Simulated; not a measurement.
# How long does r²SCAN take for Rb2Pb2Br6?

Rb2Pb2Br6 has 10 atoms, and is taken here as neutral and with spin multiplicity 3, which need not be its ground state. A run at the r²SCAN-D4/def2-SVP level (292 basis functions) needed 5.5 min, on 6 threads of an AMD EPYC, building on an earlier run. Every run below took under ten minutes.

Neighbour distances: Rb–Pb 4.12 to 4.53 Å, Pb–Br 2.84 to 3.15 Å, Rb–Rb 5.38 Å, Rb–Br 3.24 to 3.60 Å. Single points, computed with an electronic-structure code. Settings: def2-SVP (292 functions); unrestricted; no search from other starts; core potential. Each one ran with 6 threads of an AMD EPYC.

| Method | Energy (hartree) | Wall time | Notes |
| --- | --- | --- | --- |
| PBE-D4 | −15875.21054 | 2.9 min |  |
| r²SCAN-D4 | −15877.62895 | 5.5 min | started from an earlier run |

No cost ratio is given, since the runs differ in settings.

The r²SCAN-D4 run was launched with `dft run in.yaml --threads 6 --pin off --events-out ev --progress --plain --max-ram 7833MiB`.

Times are wall-clock times, each measured once on a host shared with other jobs, which makes it rough. The times of the program are those of a development build of December 2026. Results belong to these settings; their convergence is not shown here.
